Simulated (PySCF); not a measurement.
# C4H8O3: results and run times by method

C4H8O3 has 15 atoms, and is taken here as neutral and with spin multiplicity 1. A run at the CCSD(T)/def2-SVP level (138 basis functions) finished in 6.4 min in PySCF, on 2 threads of an AMD EPYC 7R43 (Zen 3). Every run below took under ten minutes.

Neighbour distances: C–O 1.26 to 1.42 Å, C–C 1.40 Å, C–H 1.08 to 1.33 Å. No bond of normal length joins C2H3O3 and C2H5, which come within 1.27 Å. The geometry comes from a search for a transition state. Single points, run with PySCF 2.14.0. Settings: density fitting. Hardware for each run: 2 threads of an AMD EPYC 7R43 (Zen 3).

| Method | Basis | Energy (hartree) | Correlation energy (hartree) | HOMO–LUMO gap (eV) | Dipole (D) | Wall time | Notes |
| --- | --- | --- | --- | --- | --- | --- | --- |
| PBE-D4 | def2-TZVPP (329 functions) | −382.58802 | – | 4.09 | 2.29 | 62 s |  |
| SVWN5 | def2-TZVPP (329 functions) | −379.97723 | – | 4.08 | 2.33 | 59 s |  |
| r²SCAN-D4 | def2-TZVPP (329 functions) | −382.81779 | – | 4.52 | 2.43 | 1.7 min |  |
| B3LYP-D4 | def2-TZVPP (329 functions) | −383.03660 | – | 5.81 | 2.56 | 35 s |  |
| PBE0-D4 | def2-TZVPP (329 functions) | −382.59035 | – | 6.28 | 2.56 | 30 s |  |
| ωB97M-V | def2-TZVPP (329 functions) | −382.86589 | – | 10.60 | 2.66 | 4.3 min |  |
| PBE-QIDH | def2-TZVPP (329 functions) | −382.51942 | – | – | – | 46 s | 7 frozen orbitals |
| MP2 | def2-TZVPP (329 functions) | −382.18318 | −1.38914 | – | – | 13 s | 7 frozen orbitals |
| CCSD(T) | def2-SVP (138 functions) | −381.54292 | −1.19851 | – | – | 6.4 min | 7 frozen orbitals |

With matching settings and hardware, ωB97M-V/def2-TZVPP took about 4.2 times as long as PBE-D4/def2-TZVPP, PBE-QIDH/def2-TZVPP about 0.75 times and MP2/def2-TZVPP about 0.20 times. A ratio under one can come from fewer iterations or a quieter host. No ratio to PBE-D4/def2-TZVPP is drawn for CCSD(T)/def2-SVP, since the runs differ in settings.

The CCSD(T)/def2-SVP run was launched with `python input.py`.

Each time is the wall time of a single run on a host shared with other jobs, which makes it rough. Results belong to these settings; their convergence is not shown here.
